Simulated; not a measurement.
# AgPH3Cl at 3 levels of theory: results, times and hardware

AgPH3Cl has 6 atoms, and is taken here with a charge of +1 and with spin multiplicity 2. A run at the PBE0-D4/def2-TZVP level (132 basis functions) took 4.7 s, on 4 threads of an Arm Neoverse V2, building on an earlier run. Every run below took under a minute.

Neighbour distances: Ag–Cl 2.28 Å, Ag–P 2.31 Å, P–H 1.41 Å. Single points, run with an electronic-structure code. Settings: def2-TZVP (132 functions); unrestricted; no search from other starts; core potential; started from an earlier run. Each run used 4 threads of an Arm Neoverse V2.

| Method | Energy (hartree) | Wall time |
| --- | --- | --- |
| PBE-D4 | −949.75705 | 5.5 s |
| r²SCAN-D4 | −950.08492 | 35 s |
| PBE0-D4 | −949.80331 | 4.7 s |

No ratio to PBE-D4 is drawn for r²SCAN-D4 or PBE0-D4, because of a start from an earlier run.

The PBE0-D4 run was launched with `dft run in.yaml --threads 4 --pin off --events-out ev --progress --plain --max-ram 3916MiB`.

Each time is the wall time of a single run on a host shared with other jobs, which makes it rough. The times of the program are those of a development build of December 2026. The results hold for the settings shown, and need not be converged.
